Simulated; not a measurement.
Timings for GaAlSiHF2: PBE0, CCSD(T) and more

GaAlSiHF2 (SMILES [F][Al]1[Ga+][SiH]1F) has 6 atoms, and is taken here with a charge of +1 and with spin multiplicity 1. A run at the CCSD(T)/def2-SVP level (101 basis functions) took 8.4 s, on 1 thread of an Intel Xeon 6975P-C (Granite Rapids).

Neighbour distances include: Ga–Si 2.41 Å, Ga–Al 2.70 Å, Al–Si 2.57 Å, Si–F 1.60 Å. Single points, run with an electronic-structure code. Each one ran with 1 thread of an Intel Xeon 6975P-C (Granite Rapids).

Method   Basis                       Energy (hartree)  Correlation energy (hartree)  HOMO–LUMO gap (eV)  Wall time  Notes
PBE0     def2-TZVPD (229 functions)  −2656.34222       –                             4.51                11 s       also forces
MP2      def2-TZVPP (208 functions)  −2654.40056       −0.88623                      –                   6.9 s      21 frozen orbitals
CCSD(T)  def2-SVP (101 functions)    −2653.55833       −0.75140                      –                   8.4 s      21 frozen orbitals

No ratio to PBE0/def2-TZVPD is drawn for MP2/def2-TZVPP or CCSD(T)/def2-SVP, since the runs differ in settings.

The CCSD(T)/def2-SVP run was launched with:
    dft run input.yaml --threads 1 --pin off --max-ram 2610MiB --events-out events.jsonl --progress --plain --runs-dir runs

Times are wall-clock times, each measured once on a host shared with other jobs, which makes it rough. The times of the program are those of a development build of December 2026. Unless noted, its times include a search for a lower state from other starts. The results hold for the settings shown, and need not be converged.
